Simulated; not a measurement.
# Timings for HSO5: LDA, B3LYP and more

HSO5 (SMILES O=S(=O)([O-])OO) has 7 atoms, and is taken here with a charge of −1 and with spin multiplicity 1. A geometry optimisation at the B3LYP-D4/def2-TZVPPD level (268 basis functions) needed 49 s, on 4 threads of an Intel Xeon Platinum 8488C (Sapphire Rapids).

Neighbour distances at the start: S–O 1.49 to 1.77 Å, O–O 1.46 Å, O–H 1.00 Å. Geometry optimisations, computed with an electronic-structure code.
- LDA (def2-SVPD, 150 functions): 8.8 s on 4 threads of an Intel Xeon Platinum 8488C (Sapphire Rapids); energy −770.50263 hartree
- r²SCAN-D4 (def2-TZVPPD, 268 functions): 37 s on 4 threads of an Intel Xeon Platinum 8488C (Sapphire Rapids); energy −774.91197 hartree
- HF (6-31G*, 96 functions): 8.5 s on 4 threads of an Intel Xeon Platinum 8488C (Sapphire Rapids); energy −772.28733 hartree
- B3LYP-D4 (def2-TZVPPD, 268 functions): 49 s on 4 threads of an Intel Xeon Platinum 8488C (Sapphire Rapids); energy −775.12219 hartree
- PBE0-D4 (def2-TZVPPD, 268 functions): 38 s on 4 threads of an Intel Xeon 6975P-C (Granite Rapids); energy −774.57963 hartree

No ratio to LDA/def2-SVPD is drawn for r²SCAN-D4/def2-TZVPPD, B3LYP-D4/def2-TZVPPD or PBE0-D4/def2-TZVPPD, since the runs differ in hardware or settings.

The B3LYP-D4/def2-TZVPPD run was launched with `dft run input.yaml --threads 4 --pin off --max-ram 10240MiB --backend cpu --events-out ev --progress --plain --runs-dir out`.

Times are wall-clock times, each measured once on a host shared with other jobs, which makes it rough. The times of the program are those of a development build of December 2026. Unless noted, its times include a search for a lower state from other starts. Results belong to these settings; their convergence is not shown here.
